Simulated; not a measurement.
# Timings for CH5AlS: PBE, CCSD(T) and more

CH5AlS has 8 atoms, and is taken here with a charge of +1 and with spin multiplicity 2. A run at the CCSD(T)/def2-TZVPP level (185 basis functions) finished in 2.4 min, on 2 threads of an AMD EPYC 9R45 (Zen 5). Every run below took under five minutes.

Neighbour distances include: Al–S 2.48 Å, C–S 1.86 Å, Al–C 1.96 Å, S–H 1.34 Å. Single points, computed with an electronic-structure code. Settings: unrestricted. Hardware for each run: 2 threads of an AMD EPYC 9R45 (Zen 5).

| Method | Basis | Energy (hartree) | Correlation energy (hartree) | Wall time | Notes |
| --- | --- | --- | --- | --- | --- |
| PBE-D4 | def2-TZVPP (185 functions) | −681.05290 | – | 2.6 s |  |
| r²SCAN-D4 | def2-TZVPP (185 functions) | −681.33662 | – | 4.1 s |  |
| B3LYP-D4 | def2-TZVPP (185 functions) | −681.46744 | – | 3.0 s |  |
| PBE0-D4 | def2-TZVPP (185 functions) | −681.11156 | – | 2.4 s |  |
| ωB97M-V | def2-TZVPP (185 functions) | −681.33831 | – | 7.0 s |  |
| B2PLYP | def2-TZVPP (185 functions) | −681.12655 | – | 4.9 s | 11 frozen orbitals |
| MP2 | def2-QZVPP (347 functions) | −680.39203 | −0.43979 | 36 s | 11 frozen orbitals |
| CCSD(T) | def2-TZVPP (185 functions) | −680.40998 | −0.47866 | 2.4 min | 11 frozen orbitals |

No ratio to PBE-D4/def2-TZVPP is drawn for the higher levels, because of different settings or searches for a lower state.

The CCSD(T)/def2-TZVPP run was launched with `dft run in.yaml --threads 2 --pin off --events-out ev --progress --plain --max-ram 4352MiB`.

Times are wall-clock times, each measured once on a host shared with other jobs, which makes it rough. The times of the program are those of a development build of December 2026. Unless noted, its times include a search for a lower state from other starts. The results hold for the settings shown, and need not be converged.
